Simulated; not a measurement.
# How long does PBE0 take for Pb3Te3?

Pb3Te3 has 6 atoms, and is taken here as neutral and with spin multiplicity 1. A run at the PBE0-D4/def2-TZVPD level (345 basis functions) finished in 32 s, on 4 threads of an Intel Xeon at 2.7 GHz. Every run below took under a minute.

Neighbour distances: Pb–Pb 3.33 Å, Pb–Te 2.90 to 3.12 Å. Single points, run with an electronic-structure code. Settings: def2-TZVPD (345 functions); no search from other starts; core potential. Each run used 4 threads of an Intel Xeon at 2.7 GHz.

| Method | Energy (hartree) | HOMO–LUMO gap (eV) | Wall time | Notes |
| --- | --- | --- | --- | --- |
| PBE-D4 | −1383.09851 | 0.57 | 13 s | started from an earlier run |
| PBE0-D4 | −1383.03824 | 1.72 | 32 s |  |
| r²SCAN0-D4 | −1383.31195 | 1.81 | 41 s | started from an earlier run |

No ratio to PBE-D4 is drawn for PBE0-D4 or r²SCAN0-D4, because of different settings or a start from an earlier run.

The PBE0-D4 run was launched with `dft run in.yaml --threads 4 --pin off --events-out ev --progress --plain --max-ram 6963MiB`.

Times are wall-clock times, each measured once on a shared host, where other jobs can slow it. The times of the program are those of a development build of December 2026. Results belong to these settings; their convergence is not shown here.
